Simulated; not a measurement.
CaSi15C16: results and run times by method

The system is a supercell of composition CaSi15C16 with a charge of −1 per cell. A run at the HSE06 level (32 atoms, 1×1×1 shifted k mesh) needed 29 s, on 8 threads of an Arm Neoverse V2, building on an earlier run. Every run below took under a minute.

Cell: 32 atoms, edges of 7.586 Å, angles of 109.5°, 10.50 Å³ per atom. Single points with forces, run with an electronic-structure code. Settings: a 1×1×1 shifted k mesh; spin-polarised; total moment held. Each run used 8 threads of an Arm Neoverse V2.

Method  Basis                         Gap (eV)  Largest force (eV/Å)  Net moment (μB)  Wall time  Notes
PBE     PAW (an earlier set), 550 eV  0.26      0.030                 1.00             5.4 s
r²SCAN  PAW (an earlier set), 500 eV  0.60      0.202                 1.00             7.3 s
HSE06   PAW (an earlier set), 420 eV  –         0.351                 –                29 s       started from an earlier run; also populations, field gradients and analysis of states

No ratio to PBE is drawn for r²SCAN or HSE06, since the runs differ in settings. At one k point in this cell, the results of HSE06 may be off.

The HSE06 run was launched with:
    dft run input.yaml --threads 8 --pin off --max-ram 19783MiB --backend cpu --events-out ev --progress --plain --runs-dir out

Each time is the wall time of a single run on a host shared with other jobs, which makes it rough. The program was a development build of December 2026, and later builds may differ in speed. With spin, its times can include a search for a lower state. Gaps lie between the cell's highest filled and lowest empty level on the k mesh. The 1×1×1 mesh is coarse, and a denser one would cost more. Results belong to these settings; their convergence is not shown here.
